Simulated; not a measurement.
How long does CCSD(T) take for CH6NP?

CH6NP has 9 atoms, and is taken here with a charge of +1 and with spin multiplicity 2. A run at the CCSD(T)/def2-TZVPP level (188 basis functions) finished in 6.1 min, on 2 threads of an Intel Xeon Platinum 8488C (Sapphire Rapids). Every run below took under ten minutes.

Neighbour distances include: P–N 1.70 Å, C–N 1.45 Å, P–H 1.42 to 1.43 Å, N–H 1.01 Å. Single points, computed with an electronic-structure code. Settings: unrestricted. Hardware for each run: 2 threads of an Intel Xeon Platinum 8488C (Sapphire Rapids).

Method     Basis                       Energy (hartree)  Correlation energy (hartree)  Wall time  Notes
PBE-D4     def2-TZVPP (188 functions)  −437.24779        –                             2.6 s
r²SCAN-D4  def2-TZVPP (188 functions)  −437.44319        –                             5.5 s
B3LYP-D4   def2-TZVPP (188 functions)  −437.55767        –                             3.5 s
PBE0-D4    def2-TZVPP (188 functions)  −437.28259        –                             4.7 s
ωB97M-V    def2-TZVPP (188 functions)  −437.44264        –                             18 s
B2PLYP     def2-TZVPP (188 functions)  −437.30966        –                             8.5 s      7 frozen orbitals
MP2        def2-QZVPP (364 functions)  −436.83748        −0.53201                      41 s       7 frozen orbitals
CCSD(T)    def2-TZVPP (188 functions)  −436.86116        −0.57053                      6.1 min    7 frozen orbitals

No ratio to PBE-D4/def2-TZVPP is drawn for the higher levels, because of different settings or searches for a lower state.

The CCSD(T)/def2-TZVPP run was launched with:
    dft run in.yaml --threads 2 --pin off --events-out ev --progress --plain --max-ram 4352MiB

Each time is the wall time of a single run on a host shared with other jobs, which makes it rough. The times of the program are those of a development build of December 2026. Unless noted, its times include a search for a lower state from other starts. The results hold for the settings shown, and need not be converged.
